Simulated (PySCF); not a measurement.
Timings for C11H14O4: PBE, B3LYP and more

C11H14O4 (SMILES CC=CC(CO)=C1C(=O)C=CC1(O)CO) has 29 atoms, and is taken here as neutral and with spin multiplicity 1. An NMR calculation at the B3LYP/pcSseg-1 level (325 basis functions) finished in 7.3 min in PySCF, on 1 thread of an Intel Xeon Platinum 8259CL (Cascade Lake).

Neighbour distances: C–O 1.21 to 1.41 Å, C–C 1.33 to 1.58 Å, O–H 0.97 to 0.98 Å, C–H 1.08 to 1.10 Å. NMR calculations, run with PySCF 2.14.0 (with in-house routines). Settings: pcSseg-1 (325 functions); density fitting. Each run used 1 thread of an Intel Xeon Platinum 8259CL (Cascade Lake).

Method  Mean C shielding (ppm)  Mean H shielding (ppm)  HOMO–LUMO gap (eV)  Wall time
PBE     62.2                    26.91                   2.57                8.5 min
B3LYP   60.3                    27.11                   4.34                7.3 min
PBE0    66.4                    26.98                   4.72                5.3 min

No ratio to PBE is drawn for B3LYP or PBE0, because of possibly different loads on the hosts. A busy host probably lengthened the runs of PBE, B3LYP and PBE0.

Each time is the wall time of a single run on a host shared with other jobs, which makes it rough. Results belong to these settings; their convergence is not shown here.
